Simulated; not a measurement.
# Timings for CH6BBrSi: PBE, CCSD(T) and more

CH6BBrSi has 10 atoms, and is taken here as neutral and with spin multiplicity 1. A run at the CCSD(T)/def2-TZVPP level (236 basis functions) took 2.3 min, on 4 threads of an Arm Neoverse V2. Every run below took under five minutes.

Neighbour distances include: C–Br 1.99 Å, B–Br 2.29 Å, B–Si 2.01 Å, B–C 1.56 Å. Single points, run with an electronic-structure code. Each run used 4 threads of an Arm Neoverse V2.

| Method | Basis | Energy (hartree) | Correlation energy (hartree) | HOMO–LUMO gap (eV) | Dipole (D) | Wall time | Notes |
| --- | --- | --- | --- | --- | --- | --- | --- |
| PBE-D4 | def2-TZVPP (236 functions) | −2929.58242 | – | 4.49 | 2.08 | 2.6 s | also forces |
| r²SCAN-D4 | def2-TZVPP (236 functions) | −2930.13325 | – | 5.05 | 2.06 | 4.9 s | also forces |
| PBE0-D4 | def2-TZVPP (236 functions) | −2929.71676 | – | 6.71 | – | 3.2 s |  |
| ωB97M-V | def2-TZVPP (236 functions) | −2930.00452 | – | 10.78 | 2.03 | 12 s | also forces |
| ωB97X-V | def2-TZVPP (236 functions) | −2929.92098 | – | 11.22 | – | 8.5 s |  |
| B2PLYP | def2-TZVPP (236 functions) | −2929.64353 | – | – | – | 6.0 s | 16 frozen orbitals |
| MP2 | def2-QZVPP (453 functions) | −2928.49054 | −1.03036 | – | – | 22 s | 16 frozen orbitals |
| CCSD(T) | def2-TZVPP (236 functions) | −2928.16104 | −0.76212 | – | – | 2.3 min | 16 frozen orbitals |

On like hardware and at like settings, r²SCAN-D4/def2-TZVPP took about 1.9 times as long as PBE-D4/def2-TZVPP, and ωB97M-V/def2-TZVPP about 4.7 times. No ratio to PBE-D4/def2-TZVPP is drawn for the other higher levels, since the runs differ in settings.

The CCSD(T)/def2-TZVPP run was launched with `dft run in.yaml --threads 4 --pin off --events-out ev --progress --plain --max-ram 10444MiB`.

Times are wall-clock times, each measured once on a shared host, where other jobs can slow it. The times of the program are those of a development build of December 2026. Unless noted, its times include a search for a lower state from other starts. The results hold for the settings shown, and need not be converged.
